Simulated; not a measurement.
# How long does CCSD(T) take for CH2AlCuFI?

CH2AlCuFI has 7 atoms, and is taken here as neutral and with spin multiplicity 1. A run at the CCSD(T)/def2-SVP level (113 basis functions) needed 33 s, on 2 threads of an Arm Neoverse V1. Every run below took under a minute.

Neighbour distances include: Al–I 2.48 Å, Cu–Al 2.78 Å, Cu–C 1.91 Å, Al–F 1.67 Å. Single points, computed with an electronic-structure code. Settings: core potential. Hardware for each run: 2 threads of an Arm Neoverse V1.
- PBE0 (def2-TZVPD, 245 functions; also forces): 17 s; energy −2319.53540 hartree, HOMO–LUMO gap 4.49 eV, dipole 4.36 D
- MP2 (def2-TZVPP, 246 functions; 16 frozen orbitals): 11 s; energy −2318.05131 hartree, correlation energy −1.86818 hartree
- CCSD(T) (def2-SVP, 113 functions; 16 frozen orbitals): 33 s; energy −2316.59366 hartree, correlation energy −0.90786 hartree

No ratio to PBE0/def2-TZVPD is drawn for MP2/def2-TZVPP or CCSD(T)/def2-SVP, since the runs differ in settings.

Another geometry was used too. Neighbour distances include: Al–I 2.53 Å, Cu–Al 2.53 Å, Cu–C 1.92 Å, Al–F 1.66 Å. Single point, computed with an electronic-structure code. Settings: def2-SVP (113 functions); no search from other starts; core potential. r²SCAN-D4 took 3.0 s on 2 threads of an Arm Neoverse V1. Result: energy −2319.52677 hartree.

The CCSD(T)/def2-SVP run was launched with `dft run input.yaml --threads 2 --pin off --max-ram 4350MiB --events-out events.jsonl --progress --plain --runs-dir runs`.

Each time is the wall time of a single run on a host shared with other jobs, which makes it rough. The times of the program are those of a development build of December 2026. Unless noted, its times include a search for a lower state from other starts. Results belong to these settings; their convergence is not shown here.
